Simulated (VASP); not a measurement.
# What PBE and r²SCAN cost for Sr2YBiO6

The system is a periodic cell of composition Sr2YBiO6. A run at the r²SCAN level (40 atoms, 3×3×3 k mesh) needed 7.3 min in VASP, on one NVIDIA H100 GPU and 1 MPI rank on an AMD EPYC 7R13 (Zen 3).

Cell: 40 atoms, space group Pn-3, edges of 8.548 Å, angles of 90°, 15.61 Å³ per atom. Single points with forces, stress and field gradients, run with VASP 6.6.1. Settings: plane waves to 520 eV with PAW (Bi_d, O, Sr_sv, Y_sv); a 3×3×3 k mesh; no spin polarisation.

| Method | Gap (eV) | Pressure (GPa) | Largest force (eV/Å) | Wall time | Hardware |
| --- | --- | --- | --- | --- | --- |
| PBE | 1.99 | −1.2 | 0.069 | 19 min | 1 MPI rank, Intel Xeon 6975P-C (Granite Rapids) |
| r²SCAN | 2.40 | −4.5 | 0.319 | 7.3 min | 1 × NVIDIA H100 + 1 MPI rank, AMD EPYC 7R13 (Zen 3) |

No cost ratio is given, since the runs differ in hardware. The gap is 0.41 eV wider with r²SCAN than with PBE. The time of r²SCAN includes a first step with PBE, which took 2.8 min. A busy host probably lengthened the run of PBE.

Each step of the r²SCAN run was launched with `mpirun -np 1 vasp_std > vasp.out`.

Times are wall-clock times, each measured once on a shared host, where other jobs can slow it. Other jobs may have used the GPU too. Gaps are read on the k mesh, which can miss the band edges. Results belong to these settings; their convergence is not shown here.
